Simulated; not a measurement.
# LiMgHSeO2 at 2 levels of theory: results, times and hardware

LiMgHSeO2 has 6 atoms, and is taken here as neutral and with spin multiplicity 1. A run at the CCSD(T)/def2-TZVP level (162 basis functions) finished in 29 s, on 2 threads of an AMD EPYC 9R45 (Zen 5). Every run below took under a minute.

Neighbour distances include: Mg–Se 2.40 Å, Se–O 1.94 Å, Mg–O 1.89 to 1.96 Å, Li–Mg 2.50 Å. Single points, computed with an electronic-structure code. Each one ran with 2 threads of an AMD EPYC 9R45 (Zen 5).

| Method | Basis | Energy (hartree) | Correlation energy (hartree) | HOMO–LUMO gap (eV) | Dipole (D) | Wall time | Notes |
| --- | --- | --- | --- | --- | --- | --- | --- |
| PBE0 | def2-TZVPD (198 functions) | −2759.83456 | – | 3.05 | 6.64 | 2.6 s | also forces |
| CCSD(T) | def2-TZVP (162 functions) | −2758.43571 | −1.03734 | – | – | 29 s | 12 frozen orbitals |

No cost ratio is given, since the runs differ in settings.

The CCSD(T)/def2-TZVP run was launched with `dft run input.yaml --threads 2 --pin off --max-ram 4350MiB --events-out events.jsonl --progress --plain --runs-dir runs`.

Times are wall-clock times, each measured once on a host shared with other jobs, which makes it rough. The program was a development build of December 2026, and later builds may differ in speed. Unless noted, its times include a search for a lower state from other starts. Results belong to these settings; their convergence is not shown here.
